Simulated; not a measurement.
# What PBE and PBE0 cost for C12H42O20Sn12

C12H42O20Sn12 has 86 atoms, and is taken here with a charge of +3 and with spin multiplicity 2. A run at the PBE0-D4/def2-SVP level (970 basis functions) took 55 s, on one NVIDIA H100 GPU and 11 threads of an AMD EPYC 7R13 (Zen 3). Every run below took under five minutes.

Neighbour distances include: Sn–Sn 3.29 to 3.41 Å, Sn–O 2.08 to 2.18 Å, Sn–C 2.14 to 2.15 Å, O–H 0.98 Å. Single points, computed with an electronic-structure code. Settings: def2-SVP (970 functions); unrestricted; no search from other starts; density fitting; core potential. Each one ran with one NVIDIA H100 GPU and 11 threads of an AMD EPYC 7R13 (Zen 3).

| Method | Energy (hartree) | Wall time | Notes |
| --- | --- | --- | --- |
| PBE-D4 | −4555.12572 | 19 s | started from an earlier run |
| PBE0-D4 | −4555.23014 | 55 s |  |
| ωB97M-V | −4555.99042 | 69 s | started from an earlier run |

No ratio to PBE-D4 is drawn for PBE0-D4 or ωB97M-V, because of different settings or a start from an earlier run.

The PBE0-D4 run was launched with `dft run in.yaml --threads 11 --pin off --events-out ev --progress --plain --max-ram 166912MiB --backend cuda --devices 0, --max-vram 75GiB`.

Times are wall-clock times, each measured once on a shared host, where other jobs can slow it. The times of the program are those of a development build of December 2026. The results hold for the settings shown, and need not be converged.
